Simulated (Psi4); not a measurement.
# Timings for BPH5F: ωB97X-V and TPSSh

BPH5F has 8 atoms, and is taken here with a charge of −1 and with spin multiplicity 2. A run at the TPSSh/def2-SVPD level (107 basis functions) finished in 4.1 min in Psi4, on 1 thread of an Intel Xeon Platinum 8259CL (Cascade Lake).

Neighbour distances: B–P 2.01 Å, B–F 1.40 Å, P–H 1.38 to 1.39 Å, B–H 1.19 Å. Single points, run with Psi4 1.11. Settings: def2-SVPD (107 functions); unrestricted. Hardware for each run: 1 thread of an Intel Xeon Platinum 8259CL (Cascade Lake).

| Method | Energy (hartree) | Wall time | Notes |
| --- | --- | --- | --- |
| TPSSh | −468.84744 | 4.1 min | also forces |
| ωB97X-V | −468.71303 | 8.5 min |  |

No cost ratio is given, since the runs differ in settings. The highest filled level lies above zero in at least one run, where the extra charge is then held only by the finite basis.

The TPSSh run was launched with `psi4 input.inp input.out -n 1`.

Each time is the wall time of a single run on a host shared with other jobs, which makes it rough. The results hold for the settings shown, and need not be converged.
